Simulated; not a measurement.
# How long does CCSD(T) take for HfN2H4Br2?

HfN2H4Br2 (SMILES [NH2][Hf]([NH2])([Br])[Br]) has 9 atoms, and is taken here as neutral and with spin multiplicity 3, which need not be its ground state. A run at the CCSD(T)/def2-SVP level (144 basis functions) took 9.0 min, on 2 threads of an Arm Neoverse V2. Every run below took under ten minutes.

Neighbour distances: Hf–Br 2.53 Å, Hf–N 2.14 Å, N–H 1.02 Å. Single points, computed with an electronic-structure code. Settings: unrestricted; core potential. Each run used 2 threads of an Arm Neoverse V2.

| Method | Basis | Energy (hartree) | Correlation energy (hartree) | Wall time | Notes |
| --- | --- | --- | --- | --- | --- |
| MP2 | def2-TZVPP (270 functions) | −5305.00977 | −1.26856 | 2.2 min | 20 frozen orbitals |
| CCSD(T) | def2-SVP (144 functions) | −5304.01420 | −1.05528 | 9.0 min | 20 frozen orbitals |

No cost ratio is given, since the runs differ in settings.

Another geometry was used too. Neighbour distances: Hf–Br 2.52 Å, Hf–N 2.00 to 2.01 Å, N–H 1.02 Å. Single point, run with an electronic-structure code. Settings: def2-SVPD (189 functions); unrestricted; core potential. PBE0 took 92 s on 2 threads of an Arm Neoverse V2. Result: energy −5306.87346 hartree.

The CCSD(T)/def2-SVP run was launched with `dft run input.yaml --threads 2 --pin off --max-ram 6090MiB --events-out events.jsonl --progress --plain --runs-dir runs`.

Each time is the wall time of a single run on a shared host, where other jobs can slow it. The program was a development build of December 2026, and later builds may differ in speed. Unless noted, its times include a search for a lower state from other starts. Results belong to these settings; their convergence is not shown here.
